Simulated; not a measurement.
TiN at 11 levels of theory: results, times and hardware

TiN has 2 atoms, and is taken here with a charge of +1 and with spin multiplicity 7, which need not be its ground state. A run at the CCSDT(Q)/def2-TZVPP level (95 basis functions) finished in 78 s, on one NVIDIA H100 GPU and 2 threads of an AMD EPYC 7R13 (Zen 3).

Neighbour distances: Ti–N 2.04 Å. Single points, computed with an electronic-structure code. Settings: unrestricted.

Method    Basis                       Energy (hartree)  Correlation energy (hartree)  Wall time  Hardware                                            Notes
PBE       def2-TZVPP (95 functions)   −903.40536        –                             36 s       1 × NVIDIA H100 + 2 threads, AMD EPYC 7R13 (Zen 3)
r²SCAN    def2-TZVPP (95 functions)   −903.65950        –                             27 s       1 × NVIDIA H100 + 2 threads, AMD EPYC 7R13 (Zen 3)
HF        def2-TZVPP (95 functions)   −902.56743        –                             8.5 s      1 thread, AMD EPYC 7R13 (Zen 3)
B3LYP     def2-TZVPP (95 functions)   −903.72222        –                             17 s       1 × NVIDIA H100 + 2 threads, AMD EPYC 7R13 (Zen 3)
PBE0      def2-TZVPP (95 functions)   −903.45283        –                             7.5 s      1 × NVIDIA H100 + 2 threads, AMD EPYC 7R13 (Zen 3)
ωB97M-V   def2-TZVPP (95 functions)   −903.64345        –                             22 s       1 × NVIDIA H100 + 2 threads, AMD EPYC 7R13 (Zen 3)
B2PLYP    def2-TZVPP (95 functions)   −903.42446        –                             16 s       1 × NVIDIA H100 + 2 threads, AMD EPYC 7R13 (Zen 3)  10 frozen orbitals
RPA@PBE   def2-TZVPP (95 functions)   −902.83091        −0.29232                      44 s       1 × NVIDIA H100 + 2 threads, AMD EPYC 7R13 (Zen 3)  10 frozen orbitals
CCSD(T)   def2-TZVPP (95 functions)   −902.70876        −0.14131                      27 s       1 × NVIDIA H100 + 2 threads, AMD EPYC 7R13 (Zen 3)  10 frozen orbitals
CCSD(T)   def2-QZVPP (150 functions)  −902.73551        −0.14985                      30 s       1 × NVIDIA H100 + 2 threads, AMD EPYC 7R13 (Zen 3)  10 frozen orbitals
CCSDT(Q)  def2-TZVPP (95 functions)   −902.70959        −0.14214                      78 s       1 × NVIDIA H100 + 2 threads, AMD EPYC 7R13 (Zen 3)  10 frozen orbitals
CCSDTQ    def2-SVP (45 functions)     −902.49595        −0.10680                      89 s       1 × NVIDIA H100 + 2 threads, AMD EPYC 7R13 (Zen 3)  10 frozen orbitals

No ratio to PBE/def2-TZVPP is drawn for the higher levels, because of different settings or searches for a lower state. CCSDT(Q)/def2-TZVPP lies 0.83 millihartree below CCSD(T)/def2-TZVPP. The T1 diagnostic reaches 0.054, so coupled cluster is less dependable here than usual.

The CCSDT(Q)/def2-TZVPP run was launched with:
    dft run in.yaml --threads 2 --pin off --events-out ev --progress --plain --max-ram 24576MiB --backend cuda --devices 0, --max-vram 18GiB

Times are wall-clock times, each measured once on a shared host, where other jobs can slow it. Other jobs may have used the GPU too. The times of the program are those of a development build of December 2026. Unless noted, its times include a search for a lower state from other starts. Results belong to these settings; their convergence is not shown here.
